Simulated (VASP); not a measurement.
# What PBE and HSE06 cost for Nd

The system is a crystal of composition Nd. A run at the HSE06 level (1 atom, 8×8×8 k mesh) finished in 69 min in VASP, with 4 MPI ranks on an Intel Xeon 6975P-C (Granite Rapids).

Cell: 1 atom, space group Im-3m, edges of 3.576 Å, angles of 109.5°, 35.21 Å³ per atom. Single points with populations, computed with VASP 6.6.1. Settings: an 8×8×8 k mesh; spin-polarised.
- PBE+U (plane waves to 600 eV with PAW (Nd); U = 6 eV on Nd): 55 s with 1 MPI rank on an Intel Xeon Platinum 8488C (Sapphire Rapids); no gap, pressure 1.0 GPa, net moment 3.68 μB
- HSE06 (plane waves to 520 eV with PAW (Nd); also fields on a grid): 69 min with 4 MPI ranks on an Intel Xeon 6975P-C (Granite Rapids); no gap, pressure 5.8 GPa, net moment 3.97 μB

No ratio is drawn from the two times, since the runs differ in hardware and settings. The time of HSE06 includes a first step with PBE, which took 34 s.

Each step of the HSE06 run was launched with `mpirun -np 4 vasp_std > vasp.out`.

Each time is the wall time of a single run on a host shared with other jobs, which makes it rough. Some runs may not have reached the lowest state. The results hold for the settings shown, and need not be converged.
